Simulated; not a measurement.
# C7H7F6InO2: results and run times by method

C7H7F6InO2 has 23 atoms, and is taken here as neutral and with spin multiplicity 3, which need not be its ground state. A run at the PBE0-D4/def2-SVP level (271 basis functions) took 27 s, on 4 threads of an Arm Neoverse V1.

Neighbour distances include: In–O 2.23 Å, In–C 2.14 Å, C–F 1.33 to 1.34 Å, C–O 1.26 Å. Single points, run with an electronic-structure code. Settings: def2-SVP (271 functions); unrestricted; no search from other starts; core potential. Each run used 4 threads of an Arm Neoverse V1.

| Method | Energy (hartree) | Wall time | Notes |
| --- | --- | --- | --- |
| PBE-D4 | −1208.75599 | 16 s | started from an earlier run |
| r²SCAN-D4 | −1209.38483 | 30 s | started from an earlier run |
| PBE0-D4 | −1208.76505 | 27 s |  |

No ratio to PBE-D4 is drawn for r²SCAN-D4 or PBE0-D4, because of different settings or a start from an earlier run.

The PBE0-D4 run was launched with `dft run in.yaml --threads 4 --pin off --events-out ev --progress --plain --max-ram 6963MiB`.

Each time is the wall time of a single run on a host shared with other jobs, which makes it rough. The program was a development build of December 2026, and later builds may differ in speed. Results belong to these settings; their convergence is not shown here.
